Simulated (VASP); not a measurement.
# TiH2Se6 at 2 levels of theory: results, times and hardware

The system is a crystal of composition TiH2Se6. A run at the HSE06 level (9 atoms, 2×2×3 k mesh) took 25 min in VASP, with 1 MPI rank on an Intel Xeon Platinum 8481C (Sapphire Rapids).

Cell: 9 atoms, space group P-3m1, edges of 6.105, 6.105 and 4.964 Å, angles of 90°, 90° and 60°, 17.80 Å³ per atom. Single points with forces and stress, run with VASP 6.6.1. Settings: plane waves to 520 eV with PAW (H, Se, Ti_sv); no spin polarisation.
- PBE (7×7×7 mesh): 17 min with 1 MPI rank on an Intel Xeon Platinum 8259CL (Cascade Lake); no gap, pressure 43.5 GPa, largest force 11.611 eV/Å
- HSE06 (2×2×3 mesh; PRECFOCK = Fast; also fields on a grid): 25 min with 1 MPI rank on an Intel Xeon Platinum 8481C (Sapphire Rapids); no gap, pressure 40.5 GPa, largest force 11.508 eV/Å

No cost ratio is given, since the runs differ in hardware and settings. The forces show that the atoms are well away from equilibrium. The time of HSE06 includes a first step with PBE, which took 88 s.

Each step of the HSE06 run was launched with `mpirun -np 1 vasp_std > vasp.out`.

Times are wall-clock times, each measured once on a host shared with other jobs, which makes it rough. The 2×2×3 mesh is coarse, and a denser one would cost more. The results hold for the settings shown, and need not be converged.
